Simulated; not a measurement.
# AlH2O3: results and run times by method

AlH2O3 has 6 atoms, and is taken here with a charge of −1 and with spin multiplicity 1. A run at the CCSD(T)/def2-TZVPPD level (202 basis functions) needed 68 s, on 2 threads of an Intel Xeon Platinum 8488C (Sapphire Rapids).

Neighbour distances: Al–O 1.75 Å, O–O 1.54 Å, Al–H 1.61 Å, O–H 0.96 Å. Single points, run with an electronic-structure code. Settings: def2-TZVPPD (202 functions). Each one ran with 2 threads of an Intel Xeon Platinum 8488C (Sapphire Rapids).
- PBE-D4: 2.1 s; energy −469.13349 hartree
- r²SCAN-D4: 4.2 s; energy −469.36307 hartree
- B3LYP-D4: 4.4 s; energy −469.52896 hartree
- PBE0-D4: 3.1 s; energy −469.13797 hartree, HOMO–LUMO gap 4.66 eV
- ωB97M-V: 10 s; energy −469.41916 hartree
- CCSD(T) (8 frozen orbitals): 68 s; energy −468.68694 hartree, correlation energy −0.86638 hartree

On like hardware and at like settings, r²SCAN-D4 took about 2.0 times as long as PBE-D4, ωB97M-V about 4.7 times and CCSD(T) about 32 times.

The CCSD(T) run was launched with `dft run in.yaml --threads 2 --pin off --events-out ev --progress --plain --max-ram 4352MiB`.

Each time is the wall time of a single run on a host shared with other jobs, which makes it rough. The times of the program are those of a development build of December 2026. Unless noted, its times include a search for a lower state from other starts. The results hold for the settings shown, and need not be converged.
